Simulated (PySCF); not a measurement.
# The cost of calculations on C8H13GeN

C8H13GeN (SMILES [CH3][Ge]([CH3])([CH3])[c]1cccnc1) has 23 atoms, and is taken here as neutral and with spin multiplicity 1. A run at the PBE0/def2-SVP level (223 basis functions) took 22 s in PySCF, on 1 thread of an Arm Neoverse V2.

Neighbour distances: Ge–C 1.98 to 1.99 Å, C–N 1.32 Å, C–C 1.38 to 1.39 Å, C–H 1.08 to 1.09 Å. NMR calculation, computed with PySCF 2.14.0 (with in-house routines). Settings: 6-31G* (184 functions); density fitting. B97-2 took 35 s on 1 thread of an Arm Neoverse V2. Result: mean C shielding 112.1 ppm, mean H shielding 29.72 ppm, HOMO–LUMO gap 6.17 eV.

The geometry is the same as above. Single point, computed with PySCF 2.14.0 (with in-house routines). Settings: def2-SVP (223 functions); density fitting. PBE0 took 22 s on 1 thread of an Arm Neoverse V2. Result: energy −2443.22014 hartree, HOMO–LUMO gap 6.36 eV, dipole 2.32 D.

Each time is the wall time of a single run on a shared host, where other jobs can slow it. Results belong to these settings; their convergence is not shown here.
